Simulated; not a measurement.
# How long does CCSD(T) take for CH5AlB2?

CH5AlB2 has 9 atoms, and is taken here as neutral and with spin multiplicity 1. A run at the CCSD(T)/def2-TZVPP level (205 basis functions) took 55 s, on 2 threads of an Arm Neoverse V1.

Neighbour distances include: Al–C 1.87 Å, Al–B 1.98 to 2.40 Å, B–C 1.41 Å, B–B 1.64 Å. Single points, computed with an electronic-structure code. Settings: def2-TZVPP (205 functions). Each one ran with 2 threads of an Arm Neoverse V1.
- PBE-D4: 2.7 s; energy −332.93374 hartree
- r²SCAN-D4: 5.5 s; energy −333.12271 hartree
- B3LYP-D4: 3.4 s; energy −333.25055 hartree
- PBE0-D4: 3.5 s; energy −332.97374 hartree, HOMO–LUMO gap 6.03 eV
- ωB97M-V: 12 s; energy −333.13386 hartree
- CCSD(T) (8 frozen orbitals): 55 s; energy −332.53340 hartree, correlation energy −0.52544 hartree

On like hardware and at like settings, r²SCAN-D4 took about 2.1 times as long as PBE-D4, ωB97M-V about 4.3 times and CCSD(T) about 20 times.

The CCSD(T) run was launched with `dft run in.yaml --threads 2 --pin off --events-out ev --progress --plain --max-ram 4352MiB`.

Times are wall-clock times, each measured once on a host shared with other jobs, which makes it rough. The program was a development build of December 2026, and later builds may differ in speed. Unless noted, its times include a search for a lower state from other starts. The results hold for the settings shown, and need not be converged.
